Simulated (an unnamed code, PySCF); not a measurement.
# C4H3F2NS at 4 levels of theory: results, times and hardware

C4H3F2NS (SMILES FC(F)c1ccns1) has 11 atoms, and is taken here as neutral and with spin multiplicity 1. A run at the CCSD(T)/def2-SVP level (131 basis functions) needed 23 s in the unnamed code, on 4 threads of an Arm Neoverse V1.

Neighbour distances include: N–S 1.67 Å, C–S 1.73 Å, C–F 1.36 Å, C–N 1.32 Å. Single points, run with the unnamed code. Each one ran with 4 threads of an Arm Neoverse V1.

| Method | Basis | Energy (hartree) | Correlation energy (hartree) | Wall time | Notes |
| --- | --- | --- | --- | --- | --- |
| MP2 | def2-TZVPP (301 functions) | −805.72399 | −1.50063 | 8.1 s | 12 frozen orbitals |
| CCSD(T) | def2-SVP (131 functions) | −804.84969 | −1.25814 | 23 s | 12 frozen orbitals |

No cost ratio is given, since the runs differ in settings.

Another geometry was used too. Neighbour distances include: N–S 1.62 Å, C–S 1.72 Å, C–F 1.36 Å, C–N 1.31 Å. NMR calculation with field gradients, run with PySCF 2.14.0 (with in-house routines). Settings: pcSseg-1 (158 functions); density fitting; continuum solvent, cyclohexane; mPW1PW91. Result: mean C shielding 41.1 ppm, mean H shielding 23.76 ppm, HOMO–LUMO gap 6.53 eV.

Neighbour distances include: N–S 1.62 Å, C–S 1.72 Å, C–F 1.36 Å, C–N 1.31 Å. Single point, run with the unnamed code. Settings: def2-SVP (131 functions); no search from other starts. r²SCAN-D4 took 1.7 s on 4 threads of an Arm Neoverse V1. Result: energy −806.17580 hartree.

The CCSD(T)/def2-SVP run was launched with `dft run input.yaml --threads 4 --pin off --max-ram 7830MiB --events-out events.jsonl --progress --plain --runs-dir runs`.

Times are wall-clock times, each measured once on a host shared with other jobs, which makes it rough. The unnamed code was a development build of December 2026, and later builds may differ in speed. Unless noted, its times include a search for a lower state from other starts. The results hold for the settings shown, and need not be converged.
